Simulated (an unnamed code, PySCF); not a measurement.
What PBE and CCSDTQ cost for PNH4

PNH4 has 6 atoms, and is taken here as neutral and with spin multiplicity 1. A run at the CCSDTQ/cc-pVDZ level (52 basis functions) finished in 36 s in the unnamed code, on one NVIDIA H100 GPU and 2 threads of an AMD EPYC 7R13 (Zen 3).

Neighbour distances: P–N 1.75 Å, P–H 1.42 Å, N–H 1.01 Å. Single points, run with the unnamed code.

Method    Basis                    Energy (hartree)  Correlation energy (hartree)  HOMO–LUMO gap (eV)  Dipole (D)  Wall time  Hardware                                            Notes
PBE       cc-pVTZ (120 functions)  −398.29907        –                             4.30                –           0.91 s     1 × NVIDIA H100 + 2 threads, AMD EPYC 7R13 (Zen 3)
r²SCAN    cc-pVTZ (120 functions)  −398.47084        –                             –                   0.97        1.0 s      1 × NVIDIA H100 + 2 threads, AMD EPYC 7R13 (Zen 3)  also forces
HF        cc-pVTZ (120 functions)  −397.54047        –                             –                   –           0.97 s     1 thread, AMD EPYC 7R13 (Zen 3)                     unrestricted
B3LYP     cc-pVTZ (120 functions)  −398.55612        –                             –                   –           0.88 s     1 × NVIDIA H100 + 2 threads, AMD EPYC 7R13 (Zen 3)
BHLYP     cc-pVTZ (120 functions)  −398.49474        –                             –                   –           1.0 s      1 × NVIDIA H100 + 2 threads, AMD EPYC 7R13 (Zen 3)
ωB97M-V   cc-pVTZ (120 functions)  −398.47783        –                             10.39               0.95        1.3 s      1 × NVIDIA H100 + 2 threads, AMD EPYC 7R13 (Zen 3)  also forces
B2PLYP    cc-pVTZ (120 functions)  −398.36041        –                             –                   –           1.0 s      1 × NVIDIA H100 + 2 threads, AMD EPYC 7R13 (Zen 3)  6 frozen orbitals
RPA@PBE   cc-pVTZ (120 functions)  −398.16957        −0.65334                      –                   –           1.1 s      1 × NVIDIA H100 + 2 threads, AMD EPYC 7R13 (Zen 3)  6 frozen orbitals
CCSD(T)   cc-pVTZ (120 functions)  −397.96487        −0.42438                      –                   –           2.9 s      1 × NVIDIA H100 + 2 threads, AMD EPYC 7R13 (Zen 3)  6 frozen orbitals; also forces
BCCD(T)   cc-pVTZ (120 functions)  −397.96494        −0.42446                      –                   –           3.6 s      1 × NVIDIA H100 + 2 threads, AMD EPYC 7R13 (Zen 3)  6 frozen orbitals
CCSDT(Q)  cc-pVTZ (120 functions)  −397.96637        −0.42588                      –                   –           16 s       1 × NVIDIA H100 + 2 threads, AMD EPYC 7R13 (Zen 3)  6 frozen orbitals
CCSDTQ    cc-pVDZ (52 functions)   −397.84398        −0.34353                      –                   –           36 s       1 × NVIDIA H100 + 2 threads, AMD EPYC 7R13 (Zen 3)  6 frozen orbitals

No ratio to PBE/cc-pVTZ is drawn for the higher levels, because of different settings or a GPU on a shared host. CCSDT(Q)/cc-pVTZ lies 1.50 millihartree below CCSD(T)/cc-pVTZ. A busy host probably lengthened the run of BCCD(T)/cc-pVTZ.

Another geometry was used too. Neighbour distances: P–N 1.70 Å, P–H 1.42 to 1.43 Å, N–H 1.01 Å. Single points, computed with PySCF 2.14.0. Settings: def2-TZVPP (129 functions); density fitting. Hardware for each run: 1 thread of an AMD EPYC 7R43 (Zen 3).

Method     Energy (hartree)  Correlation energy (hartree)  HOMO–LUMO gap (eV)  Dipole (D)  Notes
PBE-D4     −398.31117        –                             5.37                1.65
r²SCAN-D4  −398.47977        –                             6.07                1.68
PBE0-D4    −398.34621        –                             7.45                1.64
B2PLYP     −398.36935        –                             –                   –           6 frozen orbitals
MP2        −397.92706        −0.37673                      –                   –           6 frozen orbitals
CCSD(T)    −397.97279        −0.42246                      –                   –           6 frozen orbitals

MP2 gives 89 % of the correlation energy of CCSD(T).

The CCSDTQ/cc-pVDZ run was launched with:
    dft run in.yaml --threads 2 --pin off --events-out ev --progress --plain --max-ram 16896MiB --backend cuda --devices 0, --max-vram 18GiB

Each time is the wall time of a single run on a host shared with other jobs, which makes it rough. Other jobs may have used the GPU too. The unnamed code was a development build of December 2026, and later builds may differ in speed. Unless noted, its times include a search for a lower state from other starts. The results hold for the settings shown, and need not be converged.
